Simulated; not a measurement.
# What PBE and CCSD(T) cost for Be4Se3

Be4Se3 has 7 atoms, and is taken here with a charge of +1 and with spin multiplicity 2. A run at the CCSD(T)/def2-SVP level (132 basis functions) needed 2.5 min, on 4 threads of an Arm Neoverse V1, building on an earlier run. Every run below took under five minutes.

Neighbour distances: Be–Se 2.00 to 2.05 Å. Single points, computed with an electronic-structure code. Settings: unrestricted; no search from other starts; started from an earlier run. Hardware for each run: 4 threads of an Arm Neoverse V1.

| Method | Basis | Energy (hartree) | Correlation energy (hartree) | Wall time | Notes |
| --- | --- | --- | --- | --- | --- |
| PBE-D4 | def2-TZVP (220 functions) | −7262.33235 | – | 7.0 s | also forces |
| r²SCAN-D4 | def2-TZVP (220 functions) | −7263.46419 | – | 18 s |  |
| HF | def2-TZVP (220 functions) | −7257.99108 | – | 11 s |  |
| BHLYP-D4 | def2-TZVP (220 functions) | −7263.47504 | – | 22 s |  |
| PBE0-D4 | def2-TZVP (220 functions) | −7262.57419 | – | 14 s |  |
| r²SCAN0-D4 | def2-TZVP (220 functions) | −7263.43313 | – | 24 s |  |
| MP2 | def2-TZVP (220 functions) | −7259.00631 | −1.01523 | 13 s | 27 frozen orbitals |
| CCSD(T) | def2-SVP (132 functions) | −7257.83379 | −0.80673 | 2.5 min | 27 frozen orbitals |

No ratio to PBE-D4/def2-TZVP is drawn for the higher levels, since the runs differ in settings.

The CCSD(T)/def2-SVP run was launched with `dft run in.yaml --threads 4 --pin off --events-out ev --progress --plain --max-ram 4787MiB`.

Each time is the wall time of a single run on a shared host, where other jobs can slow it. The times of the program are those of a development build of December 2026. The results hold for the settings shown, and need not be converged.
